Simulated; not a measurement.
# The cost of calculations on GaPNH

GaPNH (SMILES P=[N][Ga]) has 4 atoms, and is taken here as neutral and with spin multiplicity 1. A run at the CCSD(T)/def2-TZVPP level (135 basis functions) finished in 20 s, on 1 thread of an Arm Neoverse V2. Every run below took under a minute.

Neighbour distances: Ga–N 1.91 Å, P–N 1.56 Å, P–H 1.47 Å. Single points, computed with an electronic-structure code. Each run used 1 thread of an Arm Neoverse V2.

| Method | Basis | Energy (hartree) | Correlation energy (hartree) | HOMO–LUMO gap (eV) | Dipole (D) | Wall time | Notes |
| --- | --- | --- | --- | --- | --- | --- | --- |
| PBE0 | def2-TZVPD (143 functions) | −2321.12356 | – | 3.58 | 0.25 | 4.8 s | also forces |
| CCSD(T) | def2-TZVPP (135 functions) | −2319.61808 | −0.58494 | – | – | 20 s | 15 frozen orbitals |

No ratio is drawn from the two times, since the runs differ in settings.

Another geometry was used too. Neighbour distances: Ga–N 1.90 Å, P–N 1.54 Å, P–H 1.48 Å. Single point, run with an electronic-structure code. Settings: def2-SVP (69 functions); no search from other starts. r²SCAN-D4 took 1.4 s on 1 thread of an Arm Neoverse V2. Result: energy −2321.07143 hartree.

The CCSD(T)/def2-TZVPP run was launched with `dft run input.yaml --threads 1 --pin off --max-ram 2610MiB --events-out events.jsonl --progress --plain --runs-dir runs`.

Each time is the wall time of a single run on a shared host, where other jobs can slow it. The times of the program are those of a development build of December 2026. Unless noted, its times include a search for a lower state from other starts. Results belong to these settings; their convergence is not shown here.
